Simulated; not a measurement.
What ωB97X and ωB97M-V cost for C3H10BN

C3H10BN has 15 atoms, and is taken here with a charge of +1 and with spin multiplicity 2. A run at the ωB97M-V/6-31G level (65 basis functions) took 77 s, on 4 threads of an Arm Neoverse V1. Every run below took under five minutes.

Neighbour distances include: C–C 1.53 Å, B–N 1.40 Å, B–C 1.58 Å, N–H 1.01 Å. Single point with forces, run with an electronic-structure code. Settings: cc-pVDZ (120 functions); unrestricted. ωB97X took 14 s on 4 threads of an Arm Neoverse V1. Result: energy −199.58400 hartree.

Another geometry was used too. Neighbour distances include: C–C 1.63 Å, B–N 1.39 Å, B–C 1.46 to 1.64 Å, N–H 0.96 to 0.97 Å. No bond of normal length joins C3H8BN, H and H, which come within 1.34 Å. The geometry need not be a minimum. Single point with forces, computed with an electronic-structure code. Settings: 6-31G (65 functions); unrestricted. ωB97M-V took 77 s on 4 threads of an Arm Neoverse V1. Result: energy −199.17277 hartree.

The ωB97M-V/6-31G run was launched with:
    dft run in.yaml --threads 4 --pin off --events-out ev --progress --plain --max-ram 10444MiB

Each time is the wall time of a single run on a shared host, where other jobs can slow it. The program was a development build of December 2026, and later builds may differ in speed. Unless noted, its times include a search for a lower state from other starts. The results hold for the settings shown, and need not be converged.
